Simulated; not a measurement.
# How long does HSE06 take for SnGeC2?

The system is a periodic cell of composition SnGeC2. A run at the HSE06 level (64 atoms, 1×1×1 shifted k mesh) finished in 28 s, on one NVIDIA GB300 GPU and 8 threads of an Arm Neoverse V2.

Cell: 64 atoms, edges of 9.602 Å, angles of 90°, 13.83 Å³ per atom. Single point with forces, populations and analysis of states, computed with an electronic-structure code. Settings: plane waves to 420 eV with PAW; a 1×1×1 shifted k mesh; no spin polarisation; symmetry off. HSE06 took 28 s on one NVIDIA GB300 GPU and 8 threads of an Arm Neoverse V2. Result: largest force 0.084 eV/Å.

At one k point in this cell, the results of HSE06 may be off.

Starting cell: 64 atoms, space group P1, edges of 9.599 Å, angles of 90°, 13.82 Å³ per atom. Relaxation of the atoms and part of the cell, run with an electronic-structure code. Further output: populations. Settings: plane waves to 420 eV with PAW; a 1×1×1 shifted k mesh; no spin polarisation; symmetry off. PBEsol took 8.5 s on one NVIDIA GB300 GPU and 8 threads of an Arm Neoverse V2. Result: relaxed volume 13.83 Å³/atom, gap 2.02 eV.

The HSE06 run was launched with `dft run in.yaml --threads 8 --pin off --max-ram 118750MiB --runs-dir r --events-out ev --progress --plain --backend cuda --devices 0,`.

Each time is the wall time of a single run on a host shared with other jobs, which makes it rough. Other jobs may have used the GPU too. The times of the program are those of a development build of December 2026. Gaps are read on the k mesh, which can miss the band edges. Results belong to these settings; their convergence is not shown here.
